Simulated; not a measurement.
Timings for In3N4: PBE, MP2 and more

In3N4 has 7 atoms, and is taken here with a charge of −1 and with spin multiplicity 5, which need not be its ground state. A run at the MP2/def2-TZVPD level (316 basis functions) took 37 s, on 4 threads of an Arm Neoverse V2, building on an earlier run. Every run below took under five minutes.

Neighbour distances: In–N 2.36 to 2.65 Å, N–N 1.32 to 1.34 Å. Single points, computed with an electronic-structure code. Settings: def2-TZVPD (316 functions); unrestricted; no search from other starts; core potential; started from an earlier run. Hardware for each run: 4 threads of an Arm Neoverse V2.

Method        Energy (hartree)  Correlation energy (hartree)  Wall time  Notes
PBE-D4        −789.21653        –                             16 s
r²SCAN-D4     −789.51783        –                             31 s
CAM-B3LYP-D4  −789.23162        –                             64 s
PBE0-D4       −789.16268        –                             37 s
PBE-QIDH      −788.45974        –                             60 s       16 frozen orbitals
MP2           −786.91840        −1.52570                      37 s       16 frozen orbitals

No ratio to PBE-D4 is drawn for the higher levels, because of a start from an earlier run. The highest filled level lies above zero in at least one run, where the extra charge is then held only by the finite basis. ⟨S²⟩ of the unrestricted determinant reaches 6.28, against 6.00 for a pure spin state.

The MP2 run was launched with:
    dft run in.yaml --threads 4 --pin off --events-out ev --progress --plain --max-ram 8704MiB

Times are wall-clock times, each measured once on a shared host, where other jobs can slow it. The program was a development build of December 2026, and later builds may differ in speed. The results hold for the settings shown, and need not be converged.
